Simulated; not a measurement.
# What PBE and PBE0 cost for InPH3F3

InPH3F3 has 8 atoms, and is taken here with a charge of −1 and with spin multiplicity 2. A run at the PBE0-D4/def2-TZVPD level (246 basis functions) needed 9.5 s, on 4 threads of an AMD EPYC 7R43 (Zen 3), building on an earlier run.

Neighbour distances: In–P 2.74 Å, In–F 1.96 Å, P–H 1.42 Å. Single points, computed with an electronic-structure code. Settings: def2-TZVPD (246 functions); unrestricted; no search from other starts; core potential; started from an earlier run. Each run used 4 threads of an AMD EPYC 7R43 (Zen 3).

| Method | Energy (hartree) | Wall time |
| --- | --- | --- |
| PBE-D4 | −832.65555 | 4.9 s |
| r²SCAN-D4 | −833.00871 | 10 s |
| PBE0-D4 | −832.66926 | 9.5 s |

No ratio to PBE-D4 is drawn for r²SCAN-D4 or PBE0-D4, because of a start from an earlier run. The highest filled level lies above zero in at least one run, where the extra charge is then held only by the finite basis.

The PBE0-D4 run was launched with `dft run in.yaml --threads 4 --pin off --events-out ev --progress --plain --max-ram 3916MiB`.

Times are wall-clock times, each measured once on a shared host, where other jobs can slow it. The times of the program are those of a development build of December 2026. Results belong to these settings; their convergence is not shown here.
